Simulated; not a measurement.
# What PBE and CCSD(T) cost for SiPH6Cl

SiPH6Cl (SMILES P.[SiH3]Cl) has 9 atoms, and is taken here as neutral and with spin multiplicity 1. A run at the CCSD(T)/def2-SVP level (84 basis functions) took 4.5 s, on 1 thread of an Intel Xeon at 2.7 GHz.

Neighbour distances: Si–Cl 2.01 Å, P–H 1.39 Å, Si–H 1.46 Å. No bond of normal length joins SiH3Cl and PH3, which come within 2.93 Å. Single points, computed with an electronic-structure code. Settings: def2-SVP (84 functions). Each run used 1 thread of an Intel Xeon at 2.7 GHz.

| Method | Energy (hartree) | Correlation energy (hartree) | Wall time | Notes |
| --- | --- | --- | --- | --- |
| BLYP | −1094.28132 | – | 2.2 s |  |
| PBE | −1093.79591 | – | 2.3 s |  |
| B97M-V | −1094.03624 | – | 5.7 s |  |
| HF | −1092.34235 | – | 1.1 s |  |
| B3LYP-D3(BJ) | −1094.38986 | – | 2.8 s |  |
| PBE0-D3(BJ) | −1093.91257 | – | 3.3 s |  |
| ωB97M-V | −1094.22946 | – | 11 s |  |
| B2PLYP | −1093.89591 | – | 3.3 s | 15 frozen orbitals |
| MP2 | −1092.71572 | −0.37337 | 1.6 s | 15 frozen orbitals |
| RPA@PBE | −1093.01055 | −0.69837 | 3.6 s | 15 frozen orbitals |
| CCSD(T) | −1092.78667 | −0.44432 | 4.5 s | 15 frozen orbitals |

At the same numerical settings on the same kind of machine, ωB97M-V took about 4.9 times as long as PBE, MP2 about 0.68 times and RPA@PBE about 1.6 times. A ratio under one can come from fewer iterations or a quieter host. No ratio to PBE is drawn for B2PLYP or CCSD(T), since the runs differ in settings. MP2 gives 84 % of the correlation energy of CCSD(T).

The CCSD(T) run was launched with `dft run molecule.yaml --threads 1 --pin off --max-ram 2610MiB --events-out events.jsonl --progress --plain --runs-dir runs`.

Times are wall-clock times, each measured once on a host shared with other jobs, which makes it rough. The program was a development build of December 2026, and later builds may differ in speed. Unless noted, its times include a search for a lower state from other starts. Results belong to these settings; their convergence is not shown here.
